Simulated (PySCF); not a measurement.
# C6H4F2: results and run times by method

C6H4F2 (SMILES C#CC1=CC1C(F)F) has 12 atoms, and is taken here as neutral and with spin multiplicity 1. An NMR calculation at the ωB97X/pcseg-1 level (132 basis functions) needed 12 s in PySCF, on 1 thread of an Intel Xeon 6975P-C (Granite Rapids). Every run below took under a minute.

Neighbour distances: C–F 1.36 Å, C–C 1.20 to 1.51 Å, C–H 1.05 to 1.10 Å. NMR calculations with field gradients, computed with PySCF 2.14.0 (with in-house routines). Settings: density fitting. Each run used 1 thread of an Intel Xeon 6975P-C (Granite Rapids).
- BLYP (6-311G**, 168 functions; also a triplet excitation): 25 s; mean C shielding 87.1 ppm, mean H shielding 27.66 ppm, HOMO–LUMO gap 3.83 eV
- ωB97X (pcseg-1, 132 functions): 12 s; mean C shielding 104.7 ppm, mean H shielding 27.38 ppm, HOMO–LUMO gap 10.17 eV

No cost ratio is given, since the runs differ in settings.

Each time is the wall time of a single run on a host shared with other jobs, which makes it rough. Results belong to these settings; their convergence is not shown here.
